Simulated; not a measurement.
# Timings for CH5InO: HF and r²SCAN

CH5InO has 8 atoms, and is taken here as neutral and with spin multiplicity 1. A run at the r²SCAN-D4/def2-SVP level (79 basis functions) needed 1.7 s, on 1 thread of an Arm Neoverse V2.

Neighbour distances: In–O 1.94 Å, O–H 0.95 Å, C–H 1.08 to 1.09 Å. No bond of normal length joins CH4 and InHO, which come within 3.24 Å. Single points, run with an electronic-structure code. Each run used 1 thread of an Arm Neoverse V2.

| Method | Basis | Energy (hartree) | Wall time | Notes |
| --- | --- | --- | --- | --- |
| r²SCAN-D4 | def2-SVP (79 functions) | −306.40809 | 1.7 s | no search from other starts; core potential |
| HF | STO-3G (42 functions) | −5796.97933 | 0.36 s |  |

No cost ratio is given, since the runs differ in settings.

The r²SCAN-D4/def2-SVP run was launched with `dft run input.yaml --threads 1 --pin off --max-ram 2610MiB --events-out events.jsonl --progress --plain --runs-dir runs`.

Times are wall-clock times, each measured once on a host shared with other jobs, which makes it rough. The times of the program are those of a development build of December 2026. Unless noted, its times include a search for a lower state from other starts. Results belong to these settings; their convergence is not shown here.
